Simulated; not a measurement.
# Timings for B2GeH: PBE, CCSDT(Q) and more

B2GeH has 4 atoms, and is taken here with a charge of +1 and with spin multiplicity 5, which need not be its ground state. A run at the CCSDT(Q)/cc-pVDZ level (60 basis functions) finished in 2.1 min, on 1 thread of an Intel Xeon at 2.5 GHz.

Neighbour distances: B–Ge 2.02 to 2.12 Å, B–B 1.68 Å, B–H 1.19 Å. Single points, computed with an electronic-structure code.

| Method | Basis | Energy (hartree) | Correlation energy (hartree) | Wall time | Hardware | Notes |
| --- | --- | --- | --- | --- | --- | --- |
| PBE | cc-pVDZ (60 functions) | −2126.35412 | – | 3.4 s | 1 thread, Intel Xeon at 2.5 GHz | unrestricted |
| B97M-V | cc-pVDZ (60 functions) | −2126.38147 | – | 12 s | 1 thread, Intel Xeon at 2.5 GHz | unrestricted |
| r²SCAN | cc-pVDZ (60 functions) | −2126.70887 | – | 8.0 s | 1 thread, Intel Xeon at 2.5 GHz | unrestricted |
| HF | cc-pVDZ (60 functions) | −2124.83412 | – | 6.0 s | 1 thread, Intel Xeon at 2.5 GHz | unrestricted |
| B3LYP | cc-pVDZ (60 functions) | −2126.79464 | – | 5.5 s | 1 thread, Intel Xeon at 2.5 GHz | unrestricted |
| PBE0 | cc-pVDZ (60 functions) | −2126.41775 | – | 6.0 s | 1 thread, Intel Xeon at 2.5 GHz | unrestricted |
| ωB97M-V | cc-pVDZ (60 functions) | −2126.60219 | – | 17 s | 1 thread, Intel Xeon at 2.5 GHz | unrestricted |
| B2PLYP | cc-pVDZ (60 functions) | −2126.26733 | – | 6.5 s | 1 thread, Intel Xeon at 2.5 GHz | 16 frozen orbitals; unrestricted |
| MP2 | 6-31G (49 functions) | −2124.76031 | −0.26322 | 1.9 s | 1 thread, Intel Xeon at 2.5 GHz | 11 frozen orbitals; unrestricted; no search from other starts |
| RPA@PBE | cc-pVDZ (60 functions) | −2125.13715 | −0.33118 | 6.0 s | 1 thread, Intel Xeon at 2.5 GHz | 16 frozen orbitals; unrestricted |
| CCSD(T) | cc-pVDZ (60 functions) | −2125.03547 | −0.20135 | 14 s | 1 thread, Intel Xeon at 2.5 GHz | 16 frozen orbitals; unrestricted |
| CCSD(T) | cc-pVTZ (117 functions) | −2125.15118 | −0.23522 | 9.5 s | 1 × NVIDIA H100 + 2 threads, AMD EPYC 7R13 (Zen 3) | 16 frozen orbitals; unrestricted; also forces |
| CCSDT(Q) | cc-pVDZ (60 functions) | −2125.03783 | −0.20371 | 2.1 min | 1 thread, Intel Xeon at 2.5 GHz | 16 frozen orbitals; unrestricted |
| full CI | STO-3G (29 functions) | −2100.76498 | – | 19 s | 1 thread, Intel Xeon at 2.5 GHz | 16 frozen orbitals; restricted open-shell; density fitting; also forces |

No ratio to PBE/cc-pVDZ is drawn for the higher levels, because of different hardware or settings or searches for a lower state. CCSDT(Q)/cc-pVDZ lies 2.36 millihartree below CCSD(T)/cc-pVDZ. A busy host probably lengthened the run of HF/cc-pVDZ.

The CCSDT(Q)/cc-pVDZ run was launched with `dft run in.yaml --threads 1 --pin off --events-out ev --progress --plain --max-ram 2393MiB`.

Times are wall-clock times, each measured once on a shared host, where other jobs can slow it. Other jobs may have used the GPU too. The program was a development build of December 2026, and later builds may differ in speed. Unless noted, its times include a search for a lower state from other starts. Results belong to these settings; their convergence is not shown here.
